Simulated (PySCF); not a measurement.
# DyP10: results and run times by method

DyP10 has 11 atoms, and is taken here with a charge of +1 and with spin multiplicity 1. A run at the PBE0 level (213 basis functions) took 28 s in PySCF, on 4 threads of an Arm Neoverse V1, building on an earlier run.

Neighbour distances: Dy–P 3.07 Å, P–P 2.15 Å. Single points with forces, computed with PySCF 2.14.0. Settings: Dy lcecp-1-SVP with ECP55, P def2-SVP (213 functions); density fitting; 9 f electrons in the core, outside the multiplicity; started from an earlier run. Each one ran with 4 threads of an Arm Neoverse V1.
- TPSS: 26 s; energy −3449.74717 hartree, HOMO–LUMO gap 1.43 eV
- HF: 20 s; energy −3442.84893 hartree, HOMO–LUMO gap 7.99 eV
- PBE0: 28 s; energy −3448.22214 hartree, HOMO–LUMO gap 2.97 eV
- ωB97X: 41 s; energy −3449.39742 hartree, HOMO–LUMO gap 6.89 eV

No ratio to TPSS is drawn for PBE0 or ωB97X, because of a start from an earlier run.

The PBE0 run was launched with `OMP_NUM_THREADS=4 python run.py`.

Each time is the wall time of a single run on a host shared with other jobs, which makes it rough. The results hold for the settings shown, and need not be converged.
